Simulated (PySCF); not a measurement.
# C3DyN3: results and run times by method

C3DyN3 has 7 atoms, and is taken here as neutral and with spin multiplicity 1. A run at the TPSSh level (117 basis functions) finished in 7.2 s in PySCF, on 2 threads of an Arm Neoverse V2, building on an earlier run. Every run below took under ten seconds.

Neighbour distances: Dy–C 2.36 Å, C–N 1.18 Å. Single points with forces, computed with PySCF 2.14.0. Settings: Dy lcecp-1-SVP with ECP55, C def2-SVP, N def2-SVP (117 functions); density fitting; 9 f electrons in the core, outside the multiplicity; started from an earlier run. Hardware for each run: 2 threads of an Arm Neoverse V2.

| Method | Energy (hartree) | HOMO–LUMO gap (eV) | Wall time |
| --- | --- | --- | --- |
| revPBE | −315.39418 | 3.69 | 5.4 s |
| r²SCAN | −315.27224 | 4.51 | 7.7 s |
| HF | −313.40384 | 11.75 | 2.9 s |
| TPSSh | −315.43015 | 4.95 | 7.2 s |

No ratio to revPBE is drawn for r²SCAN or TPSSh, because of a start from an earlier run.

The TPSSh run was launched with `OMP_NUM_THREADS=2 python run.py`.

Each time is the wall time of a single run on a shared host, where other jobs can slow it. Results belong to these settings; their convergence is not shown here.
